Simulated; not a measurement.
# CI at 8 levels of theory: results, times and hardware

CI has 2 atoms, and is taken here with a charge of +1 and with spin multiplicity 3, which need not be its ground state. A run at the CCSD(T)/def2-QZVPP level (134 basis functions) needed 29 s, on 2 threads of an Intel Xeon Platinum 8375C (Ice Lake). Every run below took under a minute.

Neighbour distances: C–I 1.90 Å. Single points, computed with an electronic-structure code. Settings: unrestricted; core potential. Hardware for each run: 2 threads of an Intel Xeon Platinum 8375C (Ice Lake).

| Method | Basis | Energy (hartree) | Correlation energy (hartree) | Wall time | Notes |
| --- | --- | --- | --- | --- | --- |
| LDA | def2-TZVPP | −334.47428 | – | 2.8 s |  |
| PBE-D4 | def2-TZVPP | −335.20319 | – | 4.0 s |  |
| r²SCAN-D4 | def2-TZVPP | −335.35813 | – | 6.0 s |  |
| B3LYP-D4 | def2-TZVPP | −335.35384 | – | 2.2 s |  |
| PBE0-D4 | def2-SVP (40 functions) | −335.16470 | – | 0.76 s |  |
| ωB97M-V | def2-TZVPP | −335.22174 | – | 4.5 s |  |
| B2PLYP | def2-TZVPP | −335.05965 | – | 2.1 s | 5 frozen orbitals |
| CCSD(T) | def2-TZVPP | −334.60855 | −0.56481 | 8.2 s | 5 frozen orbitals |
| CCSD(T) | def2-QZVPP (134 functions) | −334.76828 | −0.72093 | 29 s | 5 frozen orbitals |

No ratio to PBE-D4/def2-TZVPP is drawn for the higher levels, because of different settings or searches for a lower state. ⟨S²⟩ of the unrestricted determinant reaches 2.57, against 2.00 for a pure spin state. The T1 diagnostic reaches 0.057, so coupled cluster is less dependable here than usual.

The CCSD(T)/def2-QZVPP run was launched with `dft run input.yaml --threads 2 --pin off --max-ram 5120MiB --backend cpu --events-out ev --progress --plain --runs-dir out`.

Each time is the wall time of a single run on a shared host, where other jobs can slow it. The times of the program are those of a development build of December 2026. Unless noted, its times include a search for a lower state from other starts. The results hold for the settings shown, and need not be converged.
